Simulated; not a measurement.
# What PBEsol and ωB97X cost for WN3H4Cl

WN3H4Cl has 9 atoms, and is taken here with a charge of +1 and with spin multiplicity 2. A run at the ωB97X/def2-TZVPP level (247 basis functions) needed 5.0 min, on 4 threads of an Arm Neoverse V2. Every run below took under ten minutes.

Neighbour distances: W–Cl 2.30 Å, W–N 1.75 to 1.94 Å, N–H 1.01 Å. Single point with forces, computed with an electronic-structure code. Settings: def2-TZVPP (247 functions); restricted open-shell; core potential. ωB97X took 5.0 min on 4 threads of an Arm Neoverse V2. Result: energy −693.78743 hartree.

Another geometry was used too. Neighbour distances: W–Cl 2.14 Å, W–N 1.74 to 2.04 Å, N–H 0.81 to 1.19 Å. The geometry need not be a minimum. Single point with forces, run with an electronic-structure code. Settings: def2-TZVP (194 functions); unrestricted; core potential. PBEsol took 7.0 s on 4 threads of an Arm Neoverse V2. Result: energy −691.98383 hartree.

The ωB97X/def2-TZVPP run was launched with `dft run in.yaml --threads 4 --pin off --events-out ev --progress --plain --max-ram 10444MiB`.

Times are wall-clock times, each measured once on a shared host, where other jobs can slow it. The times of the program are those of a development build of December 2026. Unless noted, its times include a search for a lower state from other starts. The results hold for the settings shown, and need not be converged.
